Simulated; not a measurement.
# Timings for VSi14C16: PBE, HSE06 and more

The system is a supercell of composition VSi14C16. A run at the HSE06 level (31 atoms, 1×1×1 shifted k mesh) took 21 s, on one NVIDIA H100 GPU and 2 threads of an AMD EPYC 7R13 (Zen 3), building on an earlier run. Every run below took under a minute.

Cell: 31 atoms, edges of 7.586 Å, angles of 109.5°, 10.84 Å³ per atom. Single points with forces, computed with an electronic-structure code. Settings: a 1×1×1 shifted k mesh; spin-polarised; total moment held. Hardware for each run: one NVIDIA H100 GPU and 2 threads of an AMD EPYC 7R13 (Zen 3).

| Method | Basis | Gap (eV) | Largest force (eV/Å) | Net moment (μB) | Wall time | Notes |
| --- | --- | --- | --- | --- | --- | --- |
| PBE | PAW (an earlier set), 550 eV | 0.39 | 0.009 | 3.00 | 4.4 s |  |
| r²SCAN | PAW (an earlier set), 500 eV | 0.98 | 0.314 | 3.00 | 6.2 s |  |
| HSE06 | PAW (an earlier set), 420 eV | – | 0.598 | – | 21 s | started from an earlier run; also populations, field gradients and analysis of states |

No ratio to PBE is drawn for r²SCAN or HSE06, since the runs differ in settings. At one k point in this cell, the results of HSE06 may be off.

Each time is the wall time of a single run on a shared host, where other jobs can slow it. Other jobs may have used the GPU too. The times of the program are those of a development build of December 2026. With spin, its times can include a search for a lower state. Gaps lie between the cell's highest filled and lowest empty level on the k mesh. The 1×1×1 mesh is coarse, and a denser one would cost more. Some runs may not have reached the lowest state. Results belong to these settings; their convergence is not shown here.
